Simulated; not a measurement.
# C7H6O: results and run times by method

C7H6O (SMILES C#CC1=COC=CC1) has 14 atoms, and is taken here as neutral and with spin multiplicity 1. A run at the r²SCAN-D4/def2-SVP level (142 basis functions) finished in 1.8 s, on 4 threads of an Arm Neoverse V2. Every run below took under ten seconds.

Neighbour distances: C–O 1.36 to 1.37 Å, C–C 1.20 to 1.51 Å, C–H 1.05 to 1.10 Å. Single points, run with an electronic-structure code. Each one ran with 4 threads of an Arm Neoverse V2.
- r²SCAN-D4 (def2-SVP, 142 functions; no search from other starts): 1.8 s; energy −345.01113 hartree
- HF (STO-3G, 46 functions): 0.18 s; energy −339.03508 hartree

No cost ratio is given, since the runs differ in settings.

The r²SCAN-D4/def2-SVP run was launched with `dft run input.yaml --threads 4 --pin off --max-ram 7830MiB --events-out events.jsonl --progress --plain --runs-dir runs`.

Times are wall-clock times, each measured once on a host shared with other jobs, which makes it rough. The times of the program are those of a development build of December 2026. Unless noted, its times include a search for a lower state from other starts. Results belong to these settings; their convergence is not shown here.
